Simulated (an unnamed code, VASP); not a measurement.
How long does r²SCAN take for Cd2S?

The system is a crystal of composition Cd2S. A relaxation of cell and atoms at the r²SCAN level (3 atoms, 12×12×10 k mesh) took 3.0 min in the unnamed code, on 1 thread of an Intel Xeon Platinum 8488C (Sapphire Rapids).

Starting cell: 3 atoms, space group P6/mmm, edges of 4.343, 4.343 and 4.689 Å, angles of 90°, 90° and 120°, 25.52 Å³ per atom. Relaxation of cell and atoms, computed with the unnamed code. Settings: plane waves to 500 eV with PAW; a 12×12×10 k mesh; no spin polarisation. r²SCAN took 3.0 min on 1 thread of an Intel Xeon Platinum 8488C (Sapphire Rapids). Result: relaxed volume 23.06 Å³/atom, no gap.

Starting cell: 3 atoms, space group P6/mmm, edges of 4.366, 4.366 and 4.567 Å, angles of 90°, 90° and 120°, 25.13 Å³ per atom. Relaxation of cell and atoms, run with VASP 6.6.1. Settings: plane waves to 500 eV with PAW (Cd, S); a 5×5×4 k mesh; no spin polarisation; PBE. Result: relaxed volume 23.71 Å³/atom, no gap.

The r²SCAN run was launched with:
    dft run input.yaml --threads 1 --pin off --max-ram 2560MiB --backend cpu --events-out ev --progress --plain --runs-dir out

Each time is the wall time of a single run on a host shared with other jobs, which makes it rough. The unnamed code was a development build of December 2026, and later builds may differ in speed. The results hold for the settings shown, and need not be converged.
